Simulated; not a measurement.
# What PBE and HSE06 cost for LiAl47N48H

The system is a supercell of composition LiAl47N48H. A run at the HSE06 level (97 atoms, 1×1×1 shifted k mesh) took 2.5 min, on 8 threads of an AMD EPYC 9R45 (Zen 5), building on an earlier run. Every run below took under five minutes.

Cell: 97 atoms, edges of 10.842, 10.842 and 10.035 Å, angles of 90°, 90° and 120°, 10.53 Å³ per atom. Single points with forces, run with an electronic-structure code. Settings: spin-polarised; total moment held. Each run used 8 threads of an AMD EPYC 9R45 (Zen 5).

| Method | Basis | k mesh | Gap (eV) | Largest force (eV/Å) | Net moment (μB) | Wall time | Notes |
| --- | --- | --- | --- | --- | --- | --- | --- |
| PBE | PAW (an earlier set), 420 eV | 2×2×2 shifted | 0.20 | 0.027 | 1.00 | 34 s | started from an earlier run; also populations, field gradients and analysis of states |
| r²SCAN | PAW (an earlier set), 500 eV | 1×1×1 shifted | 0.35 | 0.426 | 1.00 | 17 s |  |
| HSE06 | PAW (an earlier set), 420 eV | 1×1×1 shifted | 0.98 | 0.718 | 1.00 | 2.5 min | started from an earlier run; also populations, field gradients and analysis of states |

No ratio to PBE is drawn for r²SCAN or HSE06, since the runs differ in settings.

The HSE06 run was launched with `dft run input.yaml --threads 8 --pin off --max-ram 18841MiB --backend cpu --events-out ev --progress --plain --runs-dir out`.

Each time is the wall time of a single run on a shared host, where other jobs can slow it. The times of the program are those of a development build of December 2026. With spin, its times can include a search for a lower state. Gaps lie between the cell's highest filled and lowest empty level on the k mesh. Results belong to these settings; their convergence is not shown here.
